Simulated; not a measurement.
# Zr9Cu20O18 at 2 levels of theory: results, times and hardware

The system is an interface cell of composition Zr9Cu20O18. A relaxation of the atoms at the r²SCAN+rVV10 level (47 atoms, 12×12×1 k mesh) needed 2.6 min, on one NVIDIA H100 GPU and 4 threads of an AMD EPYC 7R13 (Zen 3). Every run below took under five minutes.

Starting cell: 47 atoms, edges of 9.501, 3.591 and 26.778 Å, angles of 90°, 90° and 100.9°. Relaxation of the atoms, run with an electronic-structure code. Settings: plane waves to 500 eV with PAW (an earlier set); a 12×12×1 k mesh; no spin polarisation. r²SCAN+rVV10 took 2.6 min on one NVIDIA H100 GPU and 4 threads of an AMD EPYC 7R13 (Zen 3). Result: no gap.

Another structure of this composition, at the start: 47 atoms, edges of 9.518, 3.597 and 26.789 Å, angles of 90°, 90° and 100.9°. Relaxation of the atoms, run with an electronic-structure code. Settings: plane waves to 420 eV with PAW (an earlier set); a 7×7×1 k mesh; no spin polarisation. PBE-D3(BJ) took 98 s on one NVIDIA H100 GPU and 4 threads of an AMD EPYC 7R13 (Zen 3). Result: no gap.

Times are wall-clock times, each measured once on a host shared with other jobs, which makes it rough. Other jobs may have used the GPU too. The times of the program are those of a development build of December 2026. Results belong to these settings; their convergence is not shown here.
